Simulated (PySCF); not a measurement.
# C4H7ClFO at 2 levels of theory: results, times and hardware

C4H7ClFO has 14 atoms, and is taken here with a charge of −1 and with spin multiplicity 1. A run at the ωB97X-D3(BJ)/ma-def2-TZVP level (293 basis functions) needed 16 s in PySCF, on 1 thread of an Intel Xeon 6975P-C (Granite Rapids).

Neighbour distances include: C–Cl 1.83 Å, C–F 1.63 Å, C–O 1.26 Å, C–C 1.50 to 1.56 Å. Single points, run with PySCF 2.14.0 (with in-house routines). Settings: ma-def2-TZVP (293 functions); density fitting. Each one ran with 1 thread of an Intel Xeon 6975P-C (Granite Rapids).
- BP86-D3(BJ): 40 s; energy −792.17694 hartree, HOMO–LUMO gap 2.95 eV
- ωB97X-D3(BJ): 16 s; energy −792.22186 hartree, HOMO–LUMO gap 7.86 eV

At the same numerical settings on the same kind of machine, ωB97X-D3(BJ) took about 0.39 times as long as BP86-D3(BJ). A ratio under one can come from fewer iterations or a quieter host.

Each time is the wall time of a single run on a shared host, where other jobs can slow it. Results belong to these settings; their convergence is not shown here.
